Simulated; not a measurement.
Timings for GeSiHO: PBE, CCSDT(Q) and more

GeSiHO has 4 atoms, and is taken here with a charge of +1 and with spin multiplicity 3, which need not be its ground state. A run at the CCSDT(Q)/cc-pVDZ level (64 basis functions) finished in 3.4 min, on 1 thread of an Arm Neoverse V1. Every run below took under five minutes.

Neighbour distances: Ge–Si 2.35 Å, Ge–O 2.10 Å, Si–O 1.80 Å, O–H 0.96 Å. Single points, computed with an electronic-structure code. Settings: cc-pVDZ (64 functions); unrestricted. Hardware for each run: 1 thread of an Arm Neoverse V1.

Method    Energy (hartree)  Correlation energy (hartree)  Wall time  Notes
PBE       −2441.44336       –                             2.7 s
r²SCAN    −2441.89724       –                             8.0 s
HF        −2439.42821       –                             3.8 s
HSE06     −2441.50376       –                             4.5 s
PBE0      −2441.51201       –                             4.2 s
ωB97M-V   −2441.82675       –                             22 s
B2PLYP    −2441.37231       –                             8.0 s      20 frozen orbitals
RPA@PBE   −2439.91763       −0.53058                      4.3 s      20 frozen orbitals
BCCD      −2439.76689       −0.33868                      15 s       20 frozen orbitals
CCSD(T)   −2439.78056       −0.35235                      15 s       20 frozen orbitals
CCSDT(Q)  −2439.78364       −0.35542                      3.4 min    20 frozen orbitals

No ratio to PBE is drawn for the higher levels, because of searches for a lower state. CCSDT(Q) lies 3.08 millihartree below CCSD(T).

The CCSDT(Q) run was launched with:
    dft run in.yaml --threads 1 --pin off --events-out ev --progress --plain --max-ram 2393MiB

Times are wall-clock times, each measured once on a host shared with other jobs, which makes it rough. The program was a development build of December 2026, and later builds may differ in speed. Unless noted, its times include a search for a lower state from other starts. Results belong to these settings; their convergence is not shown here.
